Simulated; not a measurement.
# C2H2BZn at 2 levels of theory: results, times and hardware

C2H2BZn has 6 atoms, and is taken here with a charge of −1 and with spin multiplicity 3, which need not be its ground state. A run at the r²SCAN-D4/def2-SVPD level (110 basis functions) took 4.5 s, on 2 threads of an Intel Xeon at 2.7 GHz. Every run below took under a minute.

Neighbour distances: Zn–C 1.99 Å, C–C 1.27 Å, B–C 1.41 Å, B–H 1.18 Å. No bond of normal length joins C2HBZn and H, which come within 1.92 Å. Single points, computed with an electronic-structure code. Settings: unrestricted. Hardware for each run: 2 threads of an Intel Xeon at 2.7 GHz.
- r²SCAN-D4 (def2-SVPD, 110 functions; no search from other starts): 4.5 s; energy −1881.11868 hartree
- HF (STO-3G, 35 functions): 12 s; energy −1857.49514 hartree

No cost ratio is given, since the runs differ in settings. ⟨S²⟩ of the unrestricted determinant reaches 3.53, against 2.00 for a pure spin state.

The r²SCAN-D4/def2-SVPD run was launched with `dft run input.yaml --threads 2 --pin off --max-ram 4350MiB --events-out events.jsonl --progress --plain --runs-dir runs`.

Times are wall-clock times, each measured once on a host shared with other jobs, which makes it rough. The program was a development build of December 2026, and later builds may differ in speed. Unless noted, its times include a search for a lower state from other starts. Results belong to these settings; their convergence is not shown here.
